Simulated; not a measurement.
# What PBEsol and HSE06 cost for Si32N32O15

The system is a supercell of composition Si32N32O15 with a charge of +2 per cell. A run at the HSE06 level (79 atoms, 1×1×1 k mesh) took 7.9 s, on one NVIDIA H100 GPU and 4 threads of an AMD EPYC 7R13 (Zen 3).

Cell: 79 atoms, edges of 10.489, 10.489 and 9.730 Å, angles of 90°, 90° and 63.5°, 12.12 Å³ per atom. Single points with forces, computed with an electronic-structure code. Settings: plane waves to 420 eV with PAW (an earlier set); no spin polarisation. Each run used one NVIDIA H100 GPU and 4 threads of an AMD EPYC 7R13 (Zen 3).

| Method | k mesh | Gap (eV) | Largest force (eV/Å) | Wall time |
| --- | --- | --- | --- | --- |
| PBEsol | 1×1×1 shifted | 3.35 | 0.049 | 5.1 s |
| HSE06 | 1×1×1 | 4.66 | 0.263 | 7.9 s |

No cost ratio is given, since the runs differ in settings.

Each time is the wall time of a single run on a shared host, where other jobs can slow it. Other jobs may have used the GPU too. The program was a development build of December 2026, and later builds may differ in speed. Gaps lie between the cell's highest filled and lowest empty level on the k mesh. Results belong to these settings; their convergence is not shown here.
